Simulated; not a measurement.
# Timings for C4H5BN2O: r²SCAN, CCSD(T) and more

C4H5BN2O (SMILES Bn1cc(C=O)cn1) has 13 atoms, and is taken here as neutral and with spin multiplicity 1. A run at the CCSD(T)/def2-SVP level (137 basis functions) took 39 s, on 2 threads of an Intel Xeon at 2.7 GHz.

Neighbour distances include: C–O 1.21 Å, N–N 1.37 Å, C–N 1.31 to 1.37 Å, C–C 1.37 to 1.47 Å. Single points, run with an electronic-structure code. Each run used 2 threads of an Intel Xeon at 2.7 GHz.
- MP2 (def2-TZVPP, 318 functions; 8 frozen orbitals): 17 s; energy −364.29475 hartree, correlation energy −1.34347 hartree
- CCSD(T) (def2-SVP, 137 functions; 8 frozen orbitals): 39 s; energy −363.71874 hartree, correlation energy −1.18127 hartree

No ratio is drawn from the two times, since the runs differ in settings.

Another geometry was used too. Neighbour distances include: C–O 1.21 Å, N–N 1.36 Å, C–N 1.30 to 1.36 Å, C–C 1.38 to 1.45 Å. Single point, computed with an electronic-structure code. Settings: def2-SVP (137 functions); no search from other starts. r²SCAN-D4 took 2.5 s on 2 threads of an Intel Xeon at 2.7 GHz. Result: energy −364.51649 hartree, HOMO–LUMO gap 3.16 eV.

The CCSD(T)/def2-SVP run was launched with `dft run input.yaml --threads 2 --pin off --max-ram 5220MiB --events-out events.jsonl --progress --plain --runs-dir runs`.

Times are wall-clock times, each measured once on a host shared with other jobs, which makes it rough. The program was a development build of December 2026, and later builds may differ in speed. Unless noted, its times include a search for a lower state from other starts. Results belong to these settings; their convergence is not shown here.
